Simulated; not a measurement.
# What r²SCAN and CCSD(T) cost for AlGeSiH3

AlGeSiH3 (SMILES [AlH]1[SiH2][Ge]1) has 6 atoms, and is taken here as neutral and with spin multiplicity 1. A run at the CCSD(T)/def2-TZVP level (140 basis functions) took 64 s, on 1 thread of an AMD EPYC (Zen 3). Every run below took under five minutes.

Neighbour distances include: Ge–Si 2.33 Å, Al–Ge 2.47 Å, Al–Si 2.47 Å, Si–H 1.51 to 1.58 Å. Single points, run with an electronic-structure code. Each run used 1 thread of an AMD EPYC (Zen 3).
- PBE0 (def2-TZVPD, 167 functions; also forces): 23 s; energy −2610.20562 hartree, HOMO–LUMO gap 4.29 eV, dipole 0.97 D
- CCSD(T) (def2-TZVP, 140 functions; 19 frozen orbitals): 64 s; energy −2608.40143 hartree, correlation energy −0.48543 hartree

No cost ratio is given, since the runs differ in settings.

Another geometry was used too. Neighbour distances include: Ge–Si 2.28 Å, Al–Ge 2.35 Å, Al–Si 2.77 Å, Si–H 1.49 to 1.50 Å. Single point, computed with an electronic-structure code. Settings: def2-SVP (83 functions); no search from other starts. r²SCAN-D4 took 7.5 s on 1 thread of an AMD EPYC (Zen 3). Result: energy −2610.19076 hartree.

A busy host probably lengthened the run of r²SCAN-D4.

The CCSD(T)/def2-TZVP run was launched with `dft run input.yaml --threads 1 --pin off --max-ram 2610MiB --events-out events.jsonl --progress --plain --runs-dir runs`.

Times are wall-clock times, each measured once on a host shared with other jobs, which makes it rough. The program was a development build of December 2026, and later builds may differ in speed. Unless noted, its times include a search for a lower state from other starts. The results hold for the settings shown, and need not be converged.
